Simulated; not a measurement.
Timings for CH6BBr: PBE, CCSD(T) and more

CH6BBr has 9 atoms, and is taken here as neutral and with spin multiplicity 1. A run at the CCSD(T)/def2-TZVPP level (194 basis functions) took 53 s, on 4 threads of an Intel Xeon at 2.5 GHz. Every run below took under a minute.

Neighbour distances include: B–Br 2.32 Å, B–C 1.68 Å, Br–H 1.63 Å, C–H 1.09 to 1.10 Å. The geometry comes from a search for a transition state. Single points, run with an electronic-structure code. Each run used 4 threads of an Intel Xeon at 2.5 GHz.

Method     Basis                       Energy (hartree)  Correlation energy (hartree)  HOMO–LUMO gap (eV)  Wall time  Notes
BLYP-D4    def2-TZVPP (194 functions)  −2640.68812       –                             –                   2.4 s
PBE-D4     def2-TZVPP (194 functions)  −2640.21331       –                             –                   2.2 s
B97M-V     def2-TZVPP (194 functions)  −2640.24694       –                             –                   8.0 s
r²SCAN-D4  def2-TZVPP (194 functions)  −2640.64333       –                             –                   3.4 s
HF         STO-3G (34 functions)       −2609.83102       –                             –                   0.25 s
B3LYP-D4   def2-TZVPP (194 functions)  −2640.74907       –                             –                   3.2 s
PBE0-D4    def2-TZVPP (194 functions)  −2640.31741       –                             7.74                3.2 s
ωB97M-V    def2-TZVPP (194 functions)  −2640.49820       –                             –                   8.0 s
PBE-QIDH   def2-TZVPP (194 functions)  −2639.99348       –                             –                   6.0 s      11 frozen orbitals
MP2        def2-QZVPP (383 functions)  −2639.41882       −0.95061                      –                   25 s       11 frozen orbitals
RPA@PBE    def2-TZVPP (194 functions)  −2639.38568       −1.00660                      –                   4.9 s      11 frozen orbitals
CCSD(T)    def2-TZVPP (194 functions)  −2639.08445       −0.66913                      –                   53 s       11 frozen orbitals

On like hardware and at like settings, PBE-QIDH/def2-TZVPP took about 2.7 times as long as PBE-D4/def2-TZVPP, RPA@PBE/def2-TZVPP about 2.2 times and CCSD(T)/def2-TZVPP about 24 times. No ratio to PBE-D4/def2-TZVPP is drawn for MP2/def2-QZVPP, since the runs differ in settings.

The CCSD(T)/def2-TZVPP run was launched with:
    dft run in.yaml --threads 4 --pin off --events-out ev --progress --plain --max-ram 9574MiB

Each time is the wall time of a single run on a shared host, where other jobs can slow it. The times of the program are those of a development build of December 2026. Unless noted, its times include a search for a lower state from other starts. The results hold for the settings shown, and need not be converged.
